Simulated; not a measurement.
# How long does CCSD(T) take for B2As3?

B2As3 has 5 atoms, and is taken here with a charge of −1 and with spin multiplicity 1. A run at the CCSD(T)/def2-SVPD level (154 basis functions) needed 2.2 min, on 4 threads of an Arm Neoverse N1, building on an earlier run. Every run below took under five minutes.

Neighbour distances: B–As 1.83 to 1.94 Å. Single points, computed with an electronic-structure code. Settings: no search from other starts; started from an earlier run. Hardware for each run: 4 threads of an Arm Neoverse N1.

| Method | Basis | Energy (hartree) | Correlation energy (hartree) | HOMO–LUMO gap (eV) | Wall time | Notes |
| --- | --- | --- | --- | --- | --- | --- |
| PBE-D4 | def2-TZVPD (236 functions) | −6756.29655 | – | 0.37 | 6.0 s | also forces |
| r²SCAN-D4 | def2-TZVPD (236 functions) | −6757.30542 | – | 0.45 | 11 s |  |
| BHLYP-D4 | def2-TZVPD (236 functions) | −6757.27493 | – | 2.77 | 12 s |  |
| PBE0-D4 | def2-TZVPD (236 functions) | −6756.47389 | – | 1.65 | 14 s |  |
| B2PLYP | def2-TZVPD (236 functions) | −6756.20117 | – | – | 15 s | 29 frozen orbitals |
| CCSD(T) | def2-SVPD (154 functions) | −6751.98710 | −0.93262 | – | 2.2 min | 29 frozen orbitals |

No ratio to PBE-D4/def2-TZVPD is drawn for the higher levels, since the runs differ in settings.

The CCSD(T)/def2-SVPD run was launched with `dft run in.yaml --threads 4 --pin off --events-out ev --progress --plain --max-ram 4787MiB`.

Each time is the wall time of a single run on a host shared with other jobs, which makes it rough. The times of the program are those of a development build of December 2026. The results hold for the settings shown, and need not be converged.
